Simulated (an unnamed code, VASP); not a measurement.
# What PBE and HSE06 cost for InAs

The system is a crystal of composition InAs. A run at the HSE06 level (2 atoms, 6×6×6 k mesh) needed 24 min in VASP, with 1 MPI rank on an AMD EPYC (Zen 5).

Cell: 2 atoms, space group Pm-3m, edges of 3.537 Å, angles of 90°, 22.12 Å³ per atom. Single points, run with VASP 6.6.1. Settings: a 6×6×6 k mesh; no spin polarisation.

| Method | Basis | Gap (eV) | Pressure (GPa) | Wall time | Hardware |
| --- | --- | --- | --- | --- | --- |
| PBE | PAW (As, In_d), 520 eV | none | 1.5 | 23 s | 1 MPI rank, Intel Xeon Platinum 8259CL (Cascade Lake) |
| r²SCAN | PAW (As, In_d), 520 eV | none | 0.1 | 55 s | 1 MPI rank, Intel Xeon Platinum 8259CL (Cascade Lake) |
| HSE06 | PAW (As, In_d), 400 eV | none | −1.0 | 24 min | 1 MPI rank, AMD EPYC (Zen 5) |

No ratio to PBE is drawn for r²SCAN or HSE06, because of different hardware or settings or possibly different loads on the hosts. The times of r²SCAN and HSE06 include a first step with PBE, which took 12 s and 6.2 s.

Starting cell: 2 atoms, space group Pm-3m, edges of 3.501 Å, angles of 90°, 21.45 Å³ per atom. Relaxation of cell and atoms, run with the unnamed code. Further output: fields on a grid. Settings: plane waves to 500 eV with PAW; a 6×6×6 k mesh; no spin polarisation; r²SCAN+rVV10. Result: relaxed volume 21.71 Å³/atom, no gap.

Each step of the HSE06 run was launched with `mpirun -np 1 vasp_std > vasp.out`.

Times are wall-clock times, each measured once on a shared host, where other jobs can slow it. The results hold for the settings shown, and need not be converged.
